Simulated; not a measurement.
C3H5F: results and run times by method

C3H5F (SMILES C=C(C)F) has 9 atoms, and is taken here as neutral and with spin multiplicity 3, which need not be its ground state. A run at the PBE0/def2-TZVPD level (196 basis functions) took 5.1 s, on 2 threads of an Arm Neoverse V2. Every run below took under ten seconds.

Neighbour distances: C–F 1.34 Å, C–C 1.33 to 1.49 Å, C–H 1.09 to 1.10 Å. Single point, computed with an electronic-structure code. Settings: def2-TZVPD (196 functions); unrestricted. PBE0 took 5.1 s on 2 threads of an Arm Neoverse V2. Result: energy −216.83703 hartree.

Another geometry was used too. Neighbour distances: C–F 1.36 Å, C–C 1.32 to 1.49 Å, C–H 1.07 to 1.09 Å. Single point, run with an electronic-structure code. Settings: def2-SVP (81 functions); unrestricted; no search from other starts. r²SCAN-D4 took 1.9 s on 2 threads of an Arm Neoverse V2. Result: energy −216.70354 hartree.

The PBE0/def2-TZVPD run was launched with:
    dft run input.yaml --threads 2 --pin off --max-ram 4350MiB --events-out events.jsonl --progress --plain --runs-dir runs

Each time is the wall time of a single run on a shared host, where other jobs can slow it. The times of the program are those of a development build of December 2026. Unless noted, its times include a search for a lower state from other starts. Results belong to these settings; their convergence is not shown here.
